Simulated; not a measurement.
# C3NaSe at 4 levels of theory: results, times and hardware

C3NaSe (SMILES [Na][C]#C[C]=[Se]) has 5 atoms, and is taken here as neutral and with spin multiplicity 2. A run at the CCSD(T)/def2-SVP level (89 basis functions) needed 17 s, on 2 threads of an Arm Neoverse V2.

Neighbour distances: C–Se 1.72 Å, Na–C 2.23 Å, C–C 1.28 to 1.31 Å. Single points, run with an electronic-structure code. Settings: unrestricted. Each run used 2 threads of an Arm Neoverse V2.
- PBE0 (def2-TZVPD, 203 functions; also forces): 28 s; energy −2677.55381 hartree, dipole 11.75 D
- MP2 (def2-TZVPP, 173 functions; 13 frozen orbitals): 47 s; energy −2676.04326 hartree, correlation energy −0.80846 hartree
- CCSD(T) (def2-SVP, 89 functions; 13 frozen orbitals): 17 s; energy −2675.36164 hartree, correlation energy −0.61211 hartree

No ratio to PBE0/def2-TZVPD is drawn for MP2/def2-TZVPP or CCSD(T)/def2-SVP, since the runs differ in settings. ⟨S²⟩ of the unrestricted determinant reaches 1.54, against 0.75 for a pure spin state. The T1 diagnostic reaches 0.050, so coupled cluster is less dependable here than usual.

Another geometry was used too. Neighbour distances: C–Se 1.71 Å, Na–C 2.21 Å, C–C 1.26 to 1.30 Å. Single point, computed with an electronic-structure code. Settings: def2-SVP (89 functions); unrestricted; no search from other starts. r²SCAN-D4 took 6.9 s on 2 threads of an Arm Neoverse V2. Result: energy −2677.50424 hartree.

The CCSD(T)/def2-SVP run was launched with `dft run input.yaml --threads 2 --pin off --max-ram 4350MiB --events-out events.jsonl --progress --plain --runs-dir runs`.

Times are wall-clock times, each measured once on a shared host, where other jobs can slow it. The program was a development build of December 2026, and later builds may differ in speed. Unless noted, its times include a search for a lower state from other starts. The results hold for the settings shown, and need not be converged.
